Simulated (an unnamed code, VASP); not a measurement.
TlCl at 2 levels of theory: results, times and hardware

The system is a periodic cell of composition TlCl. A run at the r²SCAN level (4 atoms, 5×5×6 k mesh) finished in 39 s in the unnamed code, on 1 thread of an Intel Xeon Platinum 8375C (Ice Lake), building on an earlier run.

Starting cell: 8 atoms, space group P1, edges of 3.875, 8.101 and 7.655 Å, angles of 90.1°, 89.1° and 91.5°, 30.03 Å³ per atom. Relaxation of cell and atoms, computed with VASP 6.6.1. Settings: plane waves to 500 eV with PAW (Cl, Tl_d); a 4×2×2 k mesh; no spin polarisation; PBE. Result: relaxed volume 29.72 Å³/atom, gap 2.20 eV.

Another cell: 4 atoms, space group P4/mmm, edges of 4.816, 4.816 and 4.179 Å, angles of 90°, 24.23 Å³ per atom. Single point with forces, stress, bands on a path, DOS, Bader charges, populations and fields on a grid, run with the unnamed code. Settings: plane waves to 500 eV with PAW; a 5×5×6 k mesh; no spin polarisation; started from an earlier run. r²SCAN took 39 s on 1 thread of an Intel Xeon Platinum 8375C (Ice Lake). Result: gap 1.51 eV, pressure 5.9 GPa.

The r²SCAN run was launched with:
    dft run input.yaml --threads 1 --pin off --max-ram 2560MiB --backend cpu --events-out ev --progress --plain --runs-dir out

Times are wall-clock times, each measured once on a shared host, where other jobs can slow it. The unnamed code was a development build of December 2026, and later builds may differ in speed. Gaps are read on the k mesh, which can miss the band edges. Results belong to these settings; their convergence is not shown here.
